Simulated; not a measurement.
# The cost of calculations on NaSi2H5

NaSi2H5 has 8 atoms, and is taken here as neutral and with spin multiplicity 1. A run at the r²SCAN-D4/def2-SVP level (76 basis functions) finished in 4.2 s, on 1 thread of an Arm Neoverse V1.

Neighbour distances: Si–Si 2.28 Å, Na–Si 2.97 to 3.42 Å, Si–H 1.46 to 1.49 Å, Na–H 1.60 Å. Single points, computed with an electronic-structure code. Each run used 1 thread of an Arm Neoverse V1.

| Method | Basis | Energy (hartree) | Wall time | Notes |
| --- | --- | --- | --- | --- |
| r²SCAN-D4 | def2-SVP (76 functions) | −743.80451 | 4.2 s | no search from other starts |
| HF | STO-3G (32 functions) | −733.76977 | 0.16 s |  |

No cost ratio is given, since the runs differ in settings.

The r²SCAN-D4/def2-SVP run was launched with `dft run input.yaml --threads 1 --pin off --max-ram 2610MiB --events-out events.jsonl --progress --plain --runs-dir runs`.

Each time is the wall time of a single run on a host shared with other jobs, which makes it rough. The program was a development build of December 2026, and later builds may differ in speed. Unless noted, its times include a search for a lower state from other starts. Results belong to these settings; their convergence is not shown here.
